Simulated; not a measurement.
Si3NH8OCl at 8 levels of theory: results, times and hardware

Si3NH8OCl (SMILES N[Si]([SiH3])(Cl)O[SiH3]) has 14 atoms, and is taken here as neutral and with spin multiplicity 1. A run at the CCSD(T)/def2-TZVPP level (342 basis functions) finished in 10 s, on one NVIDIA H100 GPU and 2 threads of an AMD EPYC 7R13 (Zen 3). Every run below took under a minute.

Neighbour distances include: Si–Cl 2.06 Å, Si–Si 2.33 Å, Si–O 1.63 to 1.65 Å, Si–N 1.70 Å. Single points, run with an electronic-structure code. Each run used one NVIDIA H100 GPU and 2 threads of an AMD EPYC 7R13 (Zen 3).

Method     Basis                       Energy (hartree)  Correlation energy (hartree)  HOMO–LUMO gap (eV)  Dipole (D)  Wall time  Notes
PBE-D4     def2-TZVPP (342 functions)  −1462.95604       –                             5.43                2.13        2.8 s      also forces
r²SCAN-D4  def2-TZVPP (342 functions)  −1463.57168       –                             6.06                2.17        3.4 s      also forces
PBE0-D4    def2-TZVPP (342 functions)  −1463.08926       –                             7.57                –           3.2 s
ωB97M-V    def2-TZVPP (342 functions)  −1463.60569       –                             11.37               2.14        5.5 s      also forces
ωB97X-V    def2-TZVPP (342 functions)  −1463.49977       –                             11.90               –           4.8 s
B2PLYP     def2-TZVPP (342 functions)  −1463.15953       –                             –                   –           4.4 s      22 frozen orbitals
MP2        def2-QZVPP (634 functions)  −1461.70045       −1.08736                      –                   –           6.5 s      22 frozen orbitals
CCSD(T)    def2-TZVPP (342 functions)  −1461.68269       −1.11690                      –                   –           10 s       22 frozen orbitals

No ratio to PBE-D4/def2-TZVPP is drawn for the higher levels, because of different settings or a GPU on a shared host. A busy host probably lengthened the run of PBE0-D4/def2-TZVPP.

The CCSD(T)/def2-TZVPP run was launched with:
    dft run in.yaml --threads 2 --pin off --events-out ev --progress --plain --max-ram 22528MiB --backend cuda --devices 0, --max-vram 18GiB

Each time is the wall time of a single run on a shared host, where other jobs can slow it. Other jobs may have used the GPU too. The program was a development build of December 2026, and later builds may differ in speed. Unless noted, its times include a search for a lower state from other starts. Results belong to these settings; their convergence is not shown here.
